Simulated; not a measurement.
What PBE and r²SCAN cost for KNaLaTaO5

The system is a crystal of composition KNaLaTaO5. A run at the r²SCAN level (18 atoms, 4×4×3 k mesh) finished in 59 s, on 1 thread of an Arm Neoverse V2.

Cell: 18 atoms, space group P4/nmm, edges of 5.849, 5.849 and 8.360 Å, angles of 90°, 15.89 Å³ per atom. Single points with forces, stress, populations and field gradients, run with an electronic-structure code. Settings: a 4×4×3 k mesh; no spin polarisation. Each one ran with 1 thread of an Arm Neoverse V2.

Method  Basis        Gap (eV)  Pressure (GPa)  Largest force (eV/Å)  Wall time
PBE     PAW, 420 eV  3.75      −0.7            0.236                 27 s
r²SCAN  PAW, 500 eV  4.15      −3.5            0.646                 59 s

No cost ratio is given, since the runs differ in settings.

The r²SCAN run was launched with:
    dft run input.yaml --threads 1 --pin off --max-ram 2560MiB --backend cpu --events-out ev --progress --plain --runs-dir out

Each time is the wall time of a single run on a host shared with other jobs, which makes it rough. The times of the program are those of a development build of December 2026. Gaps are read on the k mesh, which can miss the band edges. The results hold for the settings shown, and need not be converged.
